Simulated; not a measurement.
# Mn4TlN3: results and run times by method

The system is a crystal of composition Mn4TlN3. A run at the r²SCAN level (8 atoms, 10×10×4 k mesh) took 26 s, on 1 thread of an Intel Xeon 6975P-C (Granite Rapids). Every run below took under a minute.

Cell: 8 atoms, space group P4/mmm, edges of 3.498, 3.498 and 8.242 Å, angles of 90°, 12.60 Å³ per atom. Single points with forces and stress, computed with an electronic-structure code. Settings: no spin polarisation. Each run used 1 thread of an Intel Xeon 6975P-C (Granite Rapids).
- PBE (plane waves to 420 eV with PAW; 6×6×4 mesh): 6.1 s; no gap, pressure 0.1 GPa, largest force 0.043 eV/Å
- r²SCAN (plane waves to 500 eV with PAW; 10×10×4 mesh): 26 s; no gap, pressure −4.6 GPa, largest force 0.253 eV/Å

No ratio is drawn from the two times, since the runs differ in settings.

The r²SCAN run was launched with `dft run input.yaml --threads 1 --pin off --max-ram 2560MiB --backend cpu --events-out ev --progress --plain --runs-dir out`.

Each time is the wall time of a single run on a host shared with other jobs, which makes it rough. The times of the program are those of a development build of December 2026. The results hold for the settings shown, and need not be converged.
